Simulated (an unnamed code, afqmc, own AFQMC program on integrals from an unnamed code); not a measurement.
How long does CCSDT(Q) take for CHAl?

CHAl has 3 atoms, and is taken here as neutral and with spin multiplicity 1. A run at the CCSDT(Q)/cc-pVTZ level (78 basis functions) finished in 37 s in the unnamed code, on 1 thread of an AMD EPYC 9R14 (Zen 4).

Neighbour distances: Al–C 1.92 Å, Al–H 1.59 Å. The geometry need not be a minimum. Single points, run with the unnamed code.

Method         Basis                       Energy (hartree)  Correlation energy (hartree)  Wall time  Hardware                                           Notes
LDA            cc-pVTZ (78 functions)      −279.48308        –                             3.0 s      1 thread, AMD EPYC 9R14 (Zen 4)                    unrestricted
PBE            cc-pVTZ (78 functions)      −280.73302        –                             7.0 s      1 thread, AMD EPYC 9R14 (Zen 4)                    unrestricted
r²SCAN         cc-pVTZ (78 functions)      −280.87293        –                             7.0 s      1 thread, AMD EPYC 9R14 (Zen 4)                    unrestricted
HF             cc-pVTZ (78 functions)      −280.17585        –                             3.7 s      1 thread, AMD EPYC 9R14 (Zen 4)                    unrestricted
B3LYP          cc-pVTZ (78 functions)      −280.94604        –                             4.1 s      1 thread, AMD EPYC 9R14 (Zen 4)                    unrestricted
PBE0           cc-pVTZ (78 functions)      −280.75344        –                             3.4 s      1 thread, AMD EPYC 9R14 (Zen 4)                    unrestricted
ωB97M-V        cc-pVTZ (78 functions)      −280.87882        –                             17 s       1 thread, AMD EPYC 9R14 (Zen 4)                    unrestricted
B2PLYP         cc-pVTZ (78 functions)      −280.76750        –                             6.0 s      1 thread, AMD EPYC 9R14 (Zen 4)                    6 frozen orbitals; unrestricted
MP2            def2-SVPD (52 functions)    −280.20800        −0.16384                      4.1 s      1 thread, Arm Neoverse V1                          no frozen orbitals; unrestricted
RPA@PBE        cc-pVTZ (78 functions)      −280.52121        −0.36929                      9.0 s      1 thread, AMD EPYC 9R14 (Zen 4)                    6 frozen orbitals; unrestricted
MRCISD+Q(8,7)  6-31G (24 functions)        −280.20982        –                             3.4 s      1 thread, Arm Neoverse V2                          frozen core; density fitting
CCSD(T)        cc-pVTZ (78 functions)      −280.37385        −0.24159                      0.72 s     1 thread, AMD EPYC 9R14 (Zen 4)                    6 frozen orbitals; no search from other starts
CCSD(T)        def2-TZVPP (87 functions)   −280.37065        −0.24056                      1.6 s      1 × NVIDIA H100 + 1 thread, AMD EPYC 7R13 (Zen 3)  6 frozen orbitals
CCSD(T)        def2-QZVPP (157 functions)  −280.39007        −0.25147                      26 s       1 thread, Intel Xeon Platinum 8375C (Ice Lake)     6 frozen orbitals
CCSDT          6-31G (24 functions)        −280.21549        −0.15260                      3.1 s      1 thread, Arm Neoverse V2                          no frozen orbitals
CCSDT(Q)       cc-pVTZ (78 functions)      −280.38105        −0.24879                      37 s       1 thread, AMD EPYC 9R14 (Zen 4)                    6 frozen orbitals
full CI        6-31G (24 functions)        −280.21397        –                             21 s       1 thread, Arm Neoverse V2                          6 frozen orbitals

With matching settings and hardware, full CI/6-31G took about 6.8 times as long as CCSDT/6-31G. ⟨S²⟩ of the unrestricted determinant reaches 1.01, against 0.00 for a pure spin state.

The geometry is the same as above. Single points, run with afqmc (an in-house AFQMC program). Settings: 8 correlated electrons; integrals made beforehand.

Method    Basis                   Energy (hartree)  Hardware                                            Notes
AFQMC/HF  cc-pVDZ (37 functions)  −280.32753        1 thread, Intel Xeon Platinum 8375C (Ice Lake)      phaseless, with the HF trial state; statistical error 1.95 millihartree
AFQMC/HF  cc-pVTZ (78 functions)  −280.37684        1 × NVIDIA H100 + 2 threads, AMD EPYC 7R13 (Zen 3)  phaseless, with the HF trial state; statistical error 0.84 millihartree

The CCSDT(Q)/cc-pVTZ run was launched with:
    dft run in.yaml --threads 1 --pin off --events-out ev --progress --plain --max-ram 2393MiB

Each time is the wall time of a single run on a host shared with other jobs, which makes it rough. Other jobs may have used the GPU too. The unnamed code was a development build of December 2026, and later builds may differ in speed. Unless noted, its times include a search for a lower state from other starts. Results belong to these settings; their convergence is not shown here.
